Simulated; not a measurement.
# What r²SCAN and CCSD(T) cost for CH7AlSiTe

CH7AlSiTe (SMILES C[SiH2][Te][AlH2]) has 11 atoms, and is taken here as neutral and with spin multiplicity 1. A run at the CCSD(T)/def2-SVP level (111 basis functions) finished in 9.6 s, on 2 threads of an Arm Neoverse V2. Every run below took under a minute.

Neighbour distances include: Si–Te 2.54 Å, Al–Te 2.53 Å, Si–C 1.88 Å, Si–H 1.49 Å. Single points, run with an electronic-structure code. Settings: core potential. Hardware for each run: 2 threads of an Arm Neoverse V2.

| Method | Basis | Energy (hartree) | Correlation energy (hartree) | HOMO–LUMO gap (eV) | Dipole (D) | Wall time | Notes |
| --- | --- | --- | --- | --- | --- | --- | --- |
| PBE0 | def2-TZVPD (245 functions) | −842.06895 | – | 5.04 | 1.36 | 11 s | also forces |
| MP2 | def2-TZVPP (263 functions) | −840.74344 | −0.85256 | – | – | 6.3 s | 15 frozen orbitals |
| CCSD(T) | def2-SVP (111 functions) | −840.15221 | −0.50349 | – | – | 9.6 s | 15 frozen orbitals |

No ratio to PBE0/def2-TZVPD is drawn for MP2/def2-TZVPP or CCSD(T)/def2-SVP, since the runs differ in settings.

Another geometry was used too. Neighbour distances include: Si–Te 2.52 Å, Al–Te 2.52 Å, Si–C 1.89 Å, Si–H 1.47 Å. Single point, run with an electronic-structure code. Settings: def2-SVP (111 functions); no search from other starts; core potential. r²SCAN-D4 took 2.1 s on 2 threads of an Arm Neoverse V2. Result: energy −842.11757 hartree.

The CCSD(T)/def2-SVP run was launched with `dft run input.yaml --threads 2 --pin off --max-ram 4350MiB --events-out events.jsonl --progress --plain --runs-dir runs`.

Each time is the wall time of a single run on a shared host, where other jobs can slow it. The times of the program are those of a development build of December 2026. Unless noted, its times include a search for a lower state from other starts. Results belong to these settings; their convergence is not shown here.
